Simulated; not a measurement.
# C2H8NO2Sc: results and run times by method

C2H8NO2Sc (SMILES C[N](C)[Sc]([OH])[OH]) has 14 atoms, and is taken here as neutral and with spin multiplicity 1. A geometry optimisation at the PBE0-D4/def2-TZVP level (248 basis functions) took 67 s, on 4 threads of an Arm Neoverse V1.

Neighbour distances include: Sc–O 1.81 Å, Sc–N 2.02 Å, C–N 1.46 Å, O–H 0.96 Å. Single points, computed with an electronic-structure code. Hardware for each run: 2 threads of an Arm Neoverse V2.

| Method | Basis | Energy (hartree) | HOMO–LUMO gap (eV) | Wall time | Notes |
| --- | --- | --- | --- | --- | --- |
| r²SCAN-D4 | def2-SVP (141 functions) | −1046.58168 | 3.07 | 4.8 s | no search from other starts |
| HF | STO-3G (51 functions) | −1033.29514 | – | 0.41 s |  |

No cost ratio is given, since the runs differ in settings.

Neighbour distances at the start include: Sc–O 1.81 Å, Sc–N 2.02 Å, C–N 1.46 Å, O–H 0.96 Å. Geometry optimisation, run with an electronic-structure code. Settings: def2-TZVP (248 functions). PBE0-D4 took 67 s on 4 threads of an Arm Neoverse V1. Result: energy −1046.69804 hartree, dipole 1.08 D.

The PBE0-D4/def2-TZVP run was launched with `dft run in.yaml --threads 4 --pin off --events-out ev --progress --plain --max-ram 11315MiB`.

Times are wall-clock times, each measured once on a shared host, where other jobs can slow it. The times of the program are those of a development build of December 2026. Unless noted, its times include a search for a lower state from other starts. Results belong to these settings; their convergence is not shown here.
